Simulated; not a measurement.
C2H6Cl3InO: results and run times by method

C2H6Cl3InO has 13 atoms, and is taken here as neutral and with spin multiplicity 1. A run at the CCSD(T)/def2-SVP level (130 basis functions) took 24 s, on 8 threads of an Arm Neoverse V1. Every run below took under a minute.

Neighbour distances: In–Cl 2.34 to 2.35 Å, In–O 2.27 Å, C–O 1.42 Å, C–H 1.10 Å. Single points, computed with an electronic-structure code. Settings: core potential. Each one ran with 8 threads of an Arm Neoverse V1.

Method     Basis                     Energy (hartree)  Dipole (D)  Wall time  Notes
LDA        def2-TZVPP                −1719.97712       5.00        2.3 s      also forces
PBE-D4     def2-TZVPP                −1725.30388       4.98        3.5 s      also forces
B97M-V     def2-TZVPP                −1725.67981       5.03        15 s       also forces
r²SCAN-D4  def2-TZVPP                −1725.95171       5.12        7.4 s      also forces
B3LYP-D4   def2-TZVPP                −1726.18792       5.12        7.9 s      also forces
PBE0-D4    def2-TZVPP                −1725.42978       5.12        8.2 s      also forces
ωB97M-V    def2-TZVPP                −1725.86732       5.13        18 s       also forces
B2PLYP     def2-TZVPP                −1725.32455       –           9.7 s
MP2        def2-TZVPP                −1723.51869       –           6.7 s
CCSD(T)    def2-SVP (130 functions)  −1722.48138       –           24 s

On like hardware and at like settings, r²SCAN-D4/def2-TZVPP took about 2.1 times as long as PBE-D4/def2-TZVPP, and ωB97M-V/def2-TZVPP about 5.1 times. No ratio to PBE-D4/def2-TZVPP is drawn for B2PLYP/def2-TZVPP, MP2/def2-TZVPP or CCSD(T)/def2-SVP, since the runs differ in settings.

The CCSD(T)/def2-SVP run was launched with:
    dft run input.yaml --threads 8 --pin off --max-ram 18432MiB --backend cpu --events-out ev --progress --plain --runs-dir out

Each time is the wall time of a single run on a host shared with other jobs, which makes it rough. The times of the program are those of a development build of December 2026. Unless noted, its times include a search for a lower state from other starts. The results hold for the settings shown, and need not be converged.
